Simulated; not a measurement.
# Timings for SiH2O: PBE, CCSDT(Q) and more

SiH2O has 4 atoms, and is taken here as neutral and with spin multiplicity 5, which need not be its ground state. A run at the CCSDT(Q)/cc-pVDZ level (42 basis functions) needed 18 s, on 1 thread of an Arm Neoverse V1. Every run below took under a minute.

Neighbour distances: Si–O 1.68 Å, Si–H 1.47 Å. Single points, computed with an electronic-structure code. Settings: unrestricted.

| Method | Basis | Energy (hartree) | Correlation energy (hartree) | Dipole (D) | Wall time | Hardware | Notes |
| --- | --- | --- | --- | --- | --- | --- | --- |
| PBE | cc-pVDZ (42 functions) | −365.30388 | – | – | 4.7 s | 1 thread, Arm Neoverse V1 |  |
| B97M-V | cc-pVDZ (42 functions) | −365.43150 | – | – | 6.5 s | 1 thread, Arm Neoverse V1 |  |
| r²SCAN | cc-pVDZ (42 functions) | −365.47541 | – | 0.21 | 3.6 s | 1 thread, Arm Neoverse V1 | also forces |
| HF | cc-pVDZ (42 functions) | −364.63429 | – | – | 1.3 s | 1 thread, Arm Neoverse V1 |  |
| B3LYP | cc-pVDZ (42 functions) | −365.54921 | – | – | 1.8 s | 1 thread, Arm Neoverse V1 |  |
| PBE0 | cc-pVDZ (42 functions) | −365.32731 | – | 0.37 | 2.2 s | 1 thread, Arm Neoverse V1 | also forces |
| r²SCAN0 | cc-pVDZ (42 functions) | −365.45714 | – | – | 3.7 s | 1 thread, Arm Neoverse V1 |  |
| B2PLYP | cc-pVDZ (42 functions) | −365.32670 | – | – | 2.4 s | 1 thread, Arm Neoverse V1 | 6 frozen orbitals |
| RPA@PBE | cc-pVDZ (42 functions) | −365.01265 | −0.42920 | – | 7.5 s | 1 thread, Arm Neoverse V1 | 6 frozen orbitals |
| CCSD(T) | def2-TZVPP (101 functions) | −364.98936 | −0.30163 | – | 17 s | 1 × NVIDIA H100 + 2 threads, AMD EPYC 7R13 (Zen 3) | 6 frozen orbitals |
| CCSDT(Q) | cc-pVDZ (42 functions) | −364.87486 | −0.24057 | – | 18 s | 1 thread, Arm Neoverse V1 | 6 frozen orbitals |

No ratio to PBE/cc-pVDZ is drawn for the higher levels, because of different hardware or settings or searches for a lower state. The T1 diagnostic reaches 0.077, so coupled cluster is less dependable here than usual.

The CCSDT(Q)/cc-pVDZ run was launched with `dft run in.yaml --threads 1 --pin off --events-out ev --progress --plain --max-ram 2393MiB`.

Each time is the wall time of a single run on a host shared with other jobs, which makes it rough. Other jobs may have used the GPU too. The times of the program are those of a development build of December 2026. Unless noted, its times include a search for a lower state from other starts. The results hold for the settings shown, and need not be converged.
